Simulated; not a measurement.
What PBE and CCSD(T) cost for CH3OSi2

CH3OSi2 has 7 atoms, and is taken here with a charge of +1 and with spin multiplicity 1. A run at the CCSD(T)/def2-TZVPP level (188 basis functions) needed 42 s, on 2 threads of an Arm Neoverse V2. Every run below took under a minute.

Neighbour distances include: Si–Si 2.70 Å, Si–O 2.01 Å, Si–C 1.88 Å, C–O 1.58 Å. Single points, computed with an electronic-structure code. Settings: def2-TZVPP (188 functions). Each one ran with 2 threads of an Arm Neoverse V2.

Method     Energy (hartree)  Correlation energy (hartree)  HOMO–LUMO gap (eV)  Wall time  Notes
PBE-D4     −693.39864        –                             –                   2.4 s
r²SCAN-D4  −693.69298        –                             –                   6.0 s
B3LYP-D4   −693.85936        –                             –                   3.1 s
PBE0-D4    −693.44477        –                             5.23                3.4 s
ωB97M-V    −693.74487        –                             –                   11 s
CCSD(T)    −692.70069        −0.65927                      –                   42 s       12 frozen orbitals

On like hardware and at like settings, r²SCAN-D4 took about 2.5 times as long as PBE-D4, ωB97M-V about 4.5 times and CCSD(T) about 18 times.

The CCSD(T) run was launched with:
    dft run in.yaml --threads 2 --pin off --events-out ev --progress --plain --max-ram 4352MiB

Times are wall-clock times, each measured once on a shared host, where other jobs can slow it. The times of the program are those of a development build of December 2026. Unless noted, its times include a search for a lower state from other starts. Results belong to these settings; their convergence is not shown here.
